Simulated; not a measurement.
# What HF and r²SCAN cost for GeSbH3F

GeSbH3F has 6 atoms, and is taken here with a charge of +1 and with spin multiplicity 1. A run at the r²SCAN-D4/def2-SVP level (87 basis functions) needed 4.2 s, on 1 thread of an Intel Xeon at 2.5 GHz (Skylake/Cascade Lake).

Neighbour distances: Ge–F 1.74 Å, Sb–H 1.69 to 1.84 Å. No bond of normal length joins GeF and SbH3, which come within 2.21 Å. Single points, run with an electronic-structure code. Each one ran with 1 thread of an Intel Xeon at 2.5 GHz (Skylake/Cascade Lake).

| Method | Basis | Energy (hartree) | HOMO–LUMO gap (eV) | Wall time | Notes |
| --- | --- | --- | --- | --- | --- |
| r²SCAN-D4 | def2-SVP (87 functions) | −2418.31986 | 3.45 | 4.2 s | no search from other starts; core potential |
| HF | STO-3G (53 functions) | −8402.65224 | – | 1.5 s |  |

No cost ratio is given, since the runs differ in settings.

The r²SCAN-D4/def2-SVP run was launched with `dft run input.yaml --threads 1 --pin off --max-ram 2610MiB --events-out events.jsonl --progress --plain --runs-dir runs`.

Times are wall-clock times, each measured once on a host shared with other jobs, which makes it rough. The times of the program are those of a development build of December 2026. Unless noted, its times include a search for a lower state from other starts. Results belong to these settings; their convergence is not shown here.
